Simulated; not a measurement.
# What r²SCAN and HSE06 cost for MnGa63As64

The system is a supercell of composition MnGa63As64 with a charge of −1 per cell. A run at the HSE06 level (128 atoms, 1×1×1 shifted k mesh) needed 9.5 min, on one NVIDIA GB300 GPU and 32 threads of an Arm Neoverse V2.

Cell: 128 atoms, edges of 16.009 Å, angles of 60°, 22.67 Å³ per atom. Single points with forces, populations and analysis of states, run with an electronic-structure code. Settings: a 1×1×1 shifted k mesh; spin-polarised; symmetry off. Hardware for each run: one NVIDIA GB300 GPU and 32 threads of an Arm Neoverse V2.

| Method | Basis | Gap (eV) | Largest force (eV/Å) | Net moment (μB) | Wall time |
| --- | --- | --- | --- | --- | --- |
| r²SCAN | PAW, 500 eV | 1.23 | 0.415 | 5.00 | 58 s |
| HSE06 | PAW, 420 eV | – | 0.637 | – | 9.5 min |

No cost ratio is given, since the runs differ in settings. At one k point in this cell, the results of HSE06 may be off.

The HSE06 run was launched with `dft run in.yaml --threads 32 --pin off --max-ram 171000MiB --runs-dir r --events-out ev --progress --plain --backend cuda --devices 0,`.

Each time is the wall time of a single run on a host shared with other jobs, which makes it rough. Other jobs may have used the GPU too. The times of the program are those of a development build of December 2026. With spin, its times can include a search for a lower state. Gaps lie between the cell's highest filled and lowest empty level on the k mesh. Results belong to these settings; their convergence is not shown here.
